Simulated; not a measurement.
# How long does CCSD(T) take for BSiNH?

BSiNH has 4 atoms, and is taken here with a charge of +1 and with spin multiplicity 3, which need not be its ground state. A run at the CCSD(T)/def2-QZVPP level (214 basis functions) needed 5.7 min, on 4 threads of an Arm Neoverse V2.

Neighbour distances: B–Si 1.99 Å, B–N 1.25 Å, N–H 0.99 Å. Single points, computed with an electronic-structure code.

| Method | Basis | Energy (hartree) | Correlation energy (hartree) | Wall time | Hardware | Notes |
| --- | --- | --- | --- | --- | --- | --- |
| BLYP | cc-pVDZ (51 functions) | −369.24750 | – | 19 s | 1 thread, Intel Xeon at 2.5 GHz | unrestricted |
| PBE | cc-pVDZ (51 functions) | −369.01239 | – | 15 s | 1 thread, Intel Xeon at 2.5 GHz | unrestricted |
| r²SCAN | cc-pVDZ (51 functions) | −369.18643 | – | 26 s | 1 thread, Intel Xeon at 2.5 GHz | unrestricted |
| HF | cc-pVDZ (51 functions) | −368.26606 | – | 17 s | 1 thread, Intel Xeon at 2.5 GHz | unrestricted |
| B3LYP | cc-pVDZ (51 functions) | −369.27999 | – | 12 s | 1 thread, Intel Xeon at 2.5 GHz | unrestricted |
| PBE0 | cc-pVDZ (51 functions) | −369.03760 | – | 6.0 s | 1 thread, Intel Xeon at 2.5 GHz | unrestricted |
| ωB97M-V | cc-pVDZ (51 functions) | −369.21111 | – | 13 s | 1 thread, Intel Xeon at 2.5 GHz | unrestricted |
| B2PLYP | cc-pVDZ (51 functions) | −369.06123 | – | 7.5 s | 1 thread, Intel Xeon at 2.5 GHz | 7 frozen orbitals; unrestricted |
| MP2 | cc-pVDZ (51 functions) | −368.55705 | −0.29696 | 19 s | 1 thread, Intel Xeon at 2.5 GHz | no frozen orbitals; restricted open-shell; also forces |
| RPA@PBE | cc-pVDZ (51 functions) | −368.71699 | −0.48453 | 22 s | 1 thread, Intel Xeon at 2.5 GHz | 7 frozen orbitals; unrestricted |
| CCSD(T) | cc-pVDZ (51 functions) | −368.58197 | −0.31591 | 74 s | 1 thread, Intel Xeon at 2.5 GHz | 7 frozen orbitals; unrestricted |
| CCSD(T) | def2-TZVPP (118 functions) | −368.66855 | −0.37488 | 26 s | 1 × NVIDIA H100 + 2 threads, AMD EPYC 7R13 (Zen 3) | 7 frozen orbitals; unrestricted |
| CCSD(T) | def2-QZVPP (214 functions) | −368.69957 | −0.39463 | 5.7 min | 4 threads, Arm Neoverse V2 | 7 frozen orbitals; unrestricted |
| CCSDT(Q) | cc-pVDZ (51 functions) | −368.58605 | −0.31998 | 3.4 min | 1 thread, Intel Xeon at 2.5 GHz | 7 frozen orbitals; unrestricted |

No ratio to PBE/cc-pVDZ is drawn for the higher levels, because of different hardware or settings or searches for a lower state. ⟨S²⟩ of the unrestricted determinant reaches 2.32, against 2.00 for a pure spin state. CCSDT(Q)/cc-pVDZ lies 4.08 millihartree below CCSD(T)/cc-pVDZ. The T1 diagnostic reaches 0.067, so coupled cluster is less dependable here than usual. A busy host probably lengthened the runs of HF/cc-pVDZ and CCSD(T)/cc-pVDZ.

The CCSD(T)/def2-QZVPP run was launched with `dft run in.yaml --threads 4 --pin off --events-out ev --progress --plain --max-ram 9574MiB`.

Times are wall-clock times, each measured once on a host shared with other jobs, which makes it rough. Other jobs may have used the GPU too. The times of the program are those of a development build of December 2026. Unless noted, its times include a search for a lower state from other starts. The results hold for the settings shown, and need not be converged.
